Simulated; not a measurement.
How long does r²SCAN take for Tl2S3?

The system is a crystal of composition Tl2S3. A run at the r²SCAN level (5 atoms, 8×8×4 k mesh) took 46 s, on 1 thread of an Arm Neoverse V2. Every run below took under a minute.

Starting cell: 5 atoms, space group Cmm2, edges of 4.992, 4.992 and 7.938 Å, angles of 90°, 90° and 126.1°, 31.99 Å³ per atom. Relaxation of cell and atoms, computed with an electronic-structure code. Settings: plane waves to 420 eV with PAW; a 4×4×2 k mesh; no spin polarisation. PBE took 46 s on 1 thread of an Arm Neoverse V2. Result: relaxed volume 33.57 Å³/atom, no gap.

Another cell: 5 atoms, space group Cmm2, edges of 5.125, 5.125 and 7.931 Å, angles of 90°, 90° and 128.2°, 32.72 Å³ per atom. Single point with forces and stress, run with an electronic-structure code. Settings: plane waves to 500 eV with PAW; an 8×8×4 k mesh; no spin polarisation. r²SCAN took 46 s on 1 thread of an Arm Neoverse V2. Result: no gap, pressure −1.0 GPa, largest force 0.170 eV/Å.

The r²SCAN run was launched with:
    dft run input.yaml --threads 1 --pin off --max-ram 2560MiB --backend cpu --events-out ev --progress --plain --runs-dir out

Each time is the wall time of a single run on a shared host, where other jobs can slow it. The times of the program are those of a development build of December 2026. Results belong to these settings; their convergence is not shown here.
